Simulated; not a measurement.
The cost of calculations on CHFGeSn

CHFGeSn has 5 atoms, and is taken here as neutral and with spin multiplicity 1. A run at the CCSD(T)/def2-SVP level (91 basis functions) needed 42 s, on 1 thread of an AMD EPYC (Zen 3).

Neighbour distances include: Sn–Ge 3.08 Å, Sn–F 2.20 Å, Sn–C 2.06 Å, Ge–F 1.99 Å. Single points, run with an electronic-structure code. Settings: core potential. Each one ran with 1 thread of an AMD EPYC (Zen 3).

Method   Basis                       Energy (hartree)  Correlation energy (hartree)  HOMO–LUMO gap (eV)  Dipole (D)  Wall time  Notes
PBE0     def2-TZVPD (196 functions)  −2429.52554       –                             3.66                1.93        32 s       also forces
MP2      def2-TZVPP (174 functions)  −2427.61599       −0.94866                      –                   –           23 s       15 frozen orbitals
CCSD(T)  def2-SVP (91 functions)     −2426.87888       −0.65366                      –                   –           42 s       15 frozen orbitals

No ratio to PBE0/def2-TZVPD is drawn for MP2/def2-TZVPP or CCSD(T)/def2-SVP, since the runs differ in settings. A busy host probably lengthened the run of CCSD(T)/def2-SVP.

The CCSD(T)/def2-SVP run was launched with:
    dft run input.yaml --threads 1 --pin off --max-ram 2610MiB --events-out events.jsonl --progress --plain --runs-dir runs

Times are wall-clock times, each measured once on a host shared with other jobs, which makes it rough. The program was a development build of December 2026, and later builds may differ in speed. Unless noted, its times include a search for a lower state from other starts. Results belong to these settings; their convergence is not shown here.
